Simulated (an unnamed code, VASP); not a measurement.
# What PBE and G₀W₀@PBE cost for NaHF2

The system is a crystal of composition NaHF2. A run at the G₀W₀@PBE level (4 atoms, 4×4×4 k mesh) finished in 49 s in the unnamed code, on 2 threads of an Arm Neoverse V1.

Cell: 4 atoms, space group R-3m, edges of 4.972 Å, angles of 39.9°, 11.41 Å³ per atom. Single points, run with the unnamed code. Settings: no spin polarisation.

| Method | Basis | k mesh | Gap (eV) | Pressure (GPa) | Largest force (eV/Å) | Wall time | Hardware | Notes |
| --- | --- | --- | --- | --- | --- | --- | --- | --- |
| PBE | PAW, 420 eV | 8×8×8 | 7.14 | 3.6 | 0.114 | 1.8 s | 2 threads, Arm Neoverse V1 | also forces, stress and bands on a path |
| r²SCAN | PAW, 500 eV | 8×8×8 | 7.88 | 0.6 | 0.026 | 5.3 s | 2 threads, Arm Neoverse V1 | also forces, stress and bands on a path |
| HSE06 | PAW, 420 eV | 4×4×4 | 9.31 | 1.4 | 0.246 | 9.9 s | 4 threads, Arm Neoverse N1 | also forces and stress |
| HSE06 | PAW, 420 eV | 6×6×6 | 9.31 | 1.4 | 0.246 | 28 s | 4 threads, Arm Neoverse V2 | also forces, stress, bands on a path and fields on a grid |
| HSE06 | PAW, 420 eV | 6×6×6 | 9.31 | 1.4 | 0.246 | 86 s | 1 × NVIDIA H100 + 2 threads, AMD EPYC 7R13 (Zen 3) | also forces, stress and bands on a path |
| G₀W₀@HSE06 | PAW, 420 eV | 4×4×4 | 12.35 | – | – | 1.8 min | 2 threads, Arm Neoverse V1 | 171 empty bands; screening to 140 eV; contour deformation |
| G₀W₀@LDA | PAW, 420 eV | 4×4×4 | 11.51 | – | – | 48 s | 2 threads, Arm Neoverse V1 | 171 empty bands; screening to 140 eV; contour deformation |
| G₀W₀@PBE | PAW, 420 eV | 4×4×4 | 11.51 | – | – | 49 s | 2 threads, Arm Neoverse V1 | 171 empty bands; screening to 140 eV; contour deformation |

No ratio to PBE is drawn for the higher levels, since the runs differ in hardware or settings. The 12.35 eV of G₀W₀@HSE06 is a quasiparticle gap; its starting point has 9.32 eV.

Another cell: 4 atoms, space group R-3m, edges of 4.980 Å, angles of 40.2°, 11.62 Å³ per atom. Single point with fields on a grid, run with the unnamed code. Settings: plane waves to 1320 eV with norm-conserving potentials; a 4×4×4 k mesh; no spin polarisation. RPA@PBE (response to 326 eV, extrapolated) took 11 min on one NVIDIA H100 GPU and 2 threads of an AMD EPYC 7R13 (Zen 3). Result: correlation energy −8.879 eV/atom.

Cell: 4 atoms, space group R-3m, edges of 4.972 Å, angles of 39.9°, 11.41 Å³ per atom. Single points, computed with VASP 6.6.1. Settings: no spin polarisation.

| Method | Basis | k mesh | Gap (eV) | Pressure (GPa) | Largest force (eV/Å) | Hardware | Notes |
| --- | --- | --- | --- | --- | --- | --- | --- |
| PBEsol | PAW (F, H, Na_pv), 520 eV | 6×6×6 | 7.04 | 1.9 | 0.173 | 1 MPI rank, Intel Xeon Platinum 8259CL (Cascade Lake) | also forces and stress |
| r²SCAN | PAW (F, H, Na_pv), 520 eV | 6×6×6 | 7.88 | 0.4 | 0.082 | 1 MPI rank, Intel Xeon Platinum 8259CL (Cascade Lake) | also forces and stress |
| HF | PAW (F, H, Na_pv), 520 eV | 6×6×6 | 18.38 | 0.5 | 0.739 | 4 MPI ranks, AMD EPYC 7R13 (Zen 3) | also forces, stress and fields on a grid |
| HSE06 | PAW (F, H, Na_pv), 520 eV | 4×4×4 | 9.28 | 1.5 | 0.174 | 1 MPI rank, AMD EPYC 9R45 (Zen 5) | also forces, stress and fields on a grid |
| G₀W₀@r²SCAN | PAW (F_GW, H_GW, Na_sv_GW), 500 eV | 4×4×4 | 11.73 | – | – | 1 MPI rank, Intel Xeon 6975P-C (Granite Rapids) | 86 bands; screening to 80 eV; PRECFOCK = Fast |

From PBEsol to r²SCAN the gap goes from 7.04 to 7.88 eV. The 11.73 eV of G₀W₀@r²SCAN is a quasiparticle gap; its starting point has 7.77 eV. r²SCAN, HF and HSE06 include a first step with PBE.

Starting cell: 4 atoms, space group R-3m, edges of 5.003 Å, angles of 40.6°, 11.98 Å³ per atom. Relaxations of cell and atoms, computed with VASP 6.6.1. Settings: plane waves to 600 eV with PAW (F, H, Na_pv); no spin polarisation.

| Method | k mesh | Relaxed volume (Å³/atom) | Gap (eV) | Hardware |
| --- | --- | --- | --- | --- |
| PBEsol | 14×14×14 | 11.97 | 6.89 | 1 MPI rank, Intel Xeon 6975P-C (Granite Rapids) |
| r²SCAN | 8×8×8 | 11.45 | 7.87 | 1 MPI rank, AMD EPYC 7R13 (Zen 3) |

r²SCAN includes a first step with PBE.

The G₀W₀@PBE run was launched with `dft run input.yaml --threads 2 --pin off --max-ram 3686MiB --backend cpu --events-out ev --progress --plain --runs-dir out`.

Times are wall-clock times, each measured once on a host shared with other jobs, which makes it rough. Other jobs may have used the GPU too. The times of the unnamed code are those of a development build of December 2026. Gaps are read on the k mesh, which can miss the band edges. Results belong to these settings; their convergence is not shown here.
